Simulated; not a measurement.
How long does MP2 take for Sn30H36?

Sn30H36 has 66 atoms, and is taken here as neutral and with spin multiplicity 1. A run at the MP2/def2-SVP level (960 basis functions) took 34 s, on one NVIDIA H100 GPU and 11 threads of an AMD EPYC 7R13 (Zen 3), building on an earlier run. Every run below took under a minute.

Neighbour distances: Sn–Sn 2.82 to 2.83 Å, Sn–H 1.74 to 1.75 Å. Single points, run with an electronic-structure code. Settings: def2-SVP (960 functions); core potential. Each run used one NVIDIA H100 GPU and 11 threads of an AMD EPYC 7R13 (Zen 3).

Method     Energy (hartree)  Correlation energy (hartree)  HOMO–LUMO gap (eV)  Dipole (D)  Wall time  Notes
PBE-D4     −6451.36500       –                             2.61                0.19        11 s       no search from other starts; density fitting; started from an earlier run; also forces
r²SCAN-D4  −6453.81593       –                             2.97                –           9.0 s      no search from other starts; density fitting; started from an earlier run
HF         −6422.01003       –                             –                   0.16        21 s       density fitting; also forces
PBE0-D4    −6451.72023       –                             4.08                0.17        20 s       no search from other starts; density fitting; started from an earlier run; also forces
MP2        −6425.38505       −3.37357                      –                   –           34 s       120 frozen orbitals; no search from other starts; started from an earlier run

No ratio to PBE-D4 is drawn for r²SCAN-D4, PBE0-D4 or MP2, because of different settings or a start from an earlier run.

The MP2 run was launched with:
    dft run in.yaml --threads 11 --pin off --events-out ev --progress --plain --max-ram 174080MiB --backend cuda --devices 0, --max-vram 75GiB

Times are wall-clock times, each measured once on a shared host, where other jobs can slow it. The program was a development build of December 2026, and later builds may differ in speed. Unless noted, its times include a search for a lower state from other starts. Results belong to these settings; their convergence is not shown here.
